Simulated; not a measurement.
# What r²SCAN and CCSD(T) cost for C5H6N2SSi

C5H6N2SSi (SMILES N#C[SiH](N)c1cccs1) has 15 atoms, and is taken here as neutral and with spin multiplicity 1. A run at the CCSD(T)/def2-SVP level (164 basis functions) took 61 s, on 4 threads of an Arm Neoverse V1. Every run below took under five minutes.

Neighbour distances include: C–S 1.72 to 1.74 Å, Si–N 1.72 Å, Si–C 1.86 to 1.88 Å, C–N 1.16 Å. Single points, computed with an electronic-structure code. Each run used 4 threads of an Arm Neoverse V1.

| Method | Basis | Energy (hartree) | Correlation energy (hartree) | Wall time | Notes |
| --- | --- | --- | --- | --- | --- |
| MP2 | def2-TZVPP (385 functions) | −989.83981 | −1.47132 | 18 s | 17 frozen orbitals |
| CCSD(T) | def2-SVP (164 functions) | −989.07093 | −1.29590 | 61 s | 17 frozen orbitals |

No cost ratio is given, since the runs differ in settings.

Another geometry was used too. Neighbour distances include: C–S 1.72 to 1.74 Å, Si–N 1.72 Å, Si–C 1.87 to 1.88 Å, C–N 1.14 Å. Single point, run with an electronic-structure code. Settings: def2-SVP (164 functions); no search from other starts. r²SCAN-D4 took 2.7 s on 4 threads of an Arm Neoverse V1. Result: energy −990.68433 hartree.

The CCSD(T)/def2-SVP run was launched with `dft run input.yaml --threads 4 --pin off --max-ram 7830MiB --events-out events.jsonl --progress --plain --runs-dir runs`.

Each time is the wall time of a single run on a host shared with other jobs, which makes it rough. The program was a development build of December 2026, and later builds may differ in speed. Unless noted, its times include a search for a lower state from other starts. The results hold for the settings shown, and need not be converged.
